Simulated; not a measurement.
# CH3FMgS: results and run times by method

CH3FMgS has 7 atoms, and is taken here as neutral and with spin multiplicity 1. A run at the r²SCAN-D4/def2-SVP level (79 basis functions) took 3.9 s, on 1 thread of an Intel Xeon at 2.5 GHz (Skylake/Cascade Lake). Every run below took under ten seconds.

Neighbour distances: Mg–S 2.39 Å, Mg–C 2.16 Å, C–F 1.33 Å, S–H 1.33 Å. No bond of normal length joins CHFMgS, H and H, which come within 0.83 Å. Single points, run with an electronic-structure code. Each one ran with 1 thread of an Intel Xeon at 2.5 GHz (Skylake/Cascade Lake).
- r²SCAN-D4 (def2-SVP, 79 functions; no search from other starts): 3.9 s; energy −737.42809 hartree
- HF (STO-3G, 31 functions): 0.51 s; energy −727.27350 hartree

No ratio is drawn from the two times, since the runs differ in settings.

The r²SCAN-D4/def2-SVP run was launched with `dft run input.yaml --threads 1 --pin off --max-ram 2610MiB --events-out events.jsonl --progress --plain --runs-dir runs`.

Each time is the wall time of a single run on a host shared with other jobs, which makes it rough. The program was a development build of December 2026, and later builds may differ in speed. Unless noted, its times include a search for a lower state from other starts. The results hold for the settings shown, and need not be converged.
